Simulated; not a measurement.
# What r²SCAN and CCSD(T) cost for GeSiNH3Cl

GeSiNH3Cl (SMILES [SiH2-][NH+]=[Ge][Cl]) has 7 atoms, and is taken here as neutral and with spin multiplicity 2. A run at the CCSD(T)/def2-SVP level (97 basis functions) took 17 s, on 2 threads of an Arm Neoverse V2.

Neighbour distances include: Ge–Cl 2.24 Å, Ge–N 1.86 Å, Si–N 1.75 Å, Si–H 1.50 Å. Single points, run with an electronic-structure code. Settings: unrestricted. Each one ran with 2 threads of an Arm Neoverse V2.
- PBE0 (def2-TZVPD, 207 functions; also forces): 11 s; energy −2882.73601 hartree, dipole 1.79 D
- MP2 (def2-TZVPP, 205 functions; 20 frozen orbitals): 9.0 s; energy −2880.82161 hartree, correlation energy −0.72965 hartree
- CCSD(T) (def2-SVP, 97 functions; 20 frozen orbitals): 17 s; energy −2880.13801 hartree, correlation energy −0.64247 hartree

No ratio to PBE0/def2-TZVPD is drawn for MP2/def2-TZVPP or CCSD(T)/def2-SVP, since the runs differ in settings.

Another geometry was used too. Neighbour distances include: Ge–Cl 2.17 Å, Ge–N 1.85 Å, Si–N 1.73 Å, Si–H 1.45 to 1.46 Å. Single point, run with an electronic-structure code. Settings: def2-SVP (97 functions); unrestricted; no search from other starts. r²SCAN-D4 took 3.3 s on 2 threads of an Arm Neoverse V2. Result: energy −2882.65613 hartree.

The CCSD(T)/def2-SVP run was launched with `dft run input.yaml --threads 2 --pin off --max-ram 4350MiB --events-out events.jsonl --progress --plain --runs-dir runs`.

Times are wall-clock times, each measured once on a host shared with other jobs, which makes it rough. The times of the program are those of a development build of December 2026. Unless noted, its times include a search for a lower state from other starts. The results hold for the settings shown, and need not be converged.
